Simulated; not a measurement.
# What HF and r²SCAN cost for C5H8OSe

C5H8OSe (SMILES COC1=C(C)[Se]C1) has 15 atoms, and is taken here as neutral and with spin multiplicity 1. A run at the r²SCAN-D4/def2-SVP level (156 basis functions) needed 3.0 s, on 4 threads of an Arm Neoverse V1.

Neighbour distances: C–Se 1.95 to 1.98 Å, C–O 1.35 to 1.41 Å, C–C 1.34 to 1.50 Å, C–H 1.09 Å. Single points, run with an electronic-structure code. Each one ran with 4 threads of an Arm Neoverse V1.
- r²SCAN-D4 (def2-SVP, 156 functions; no search from other starts): 3.0 s; energy −2671.41155 hartree
- HF (STO-3G, 56 functions): 0.28 s; energy −2639.04030 hartree

No cost ratio is given, since the runs differ in settings.

The r²SCAN-D4/def2-SVP run was launched with `dft run input.yaml --threads 4 --pin off --max-ram 7830MiB --events-out events.jsonl --progress --plain --runs-dir runs`.

Each time is the wall time of a single run on a host shared with other jobs, which makes it rough. The times of the program are those of a development build of December 2026. Unless noted, its times include a search for a lower state from other starts. The results hold for the settings shown, and need not be converged.
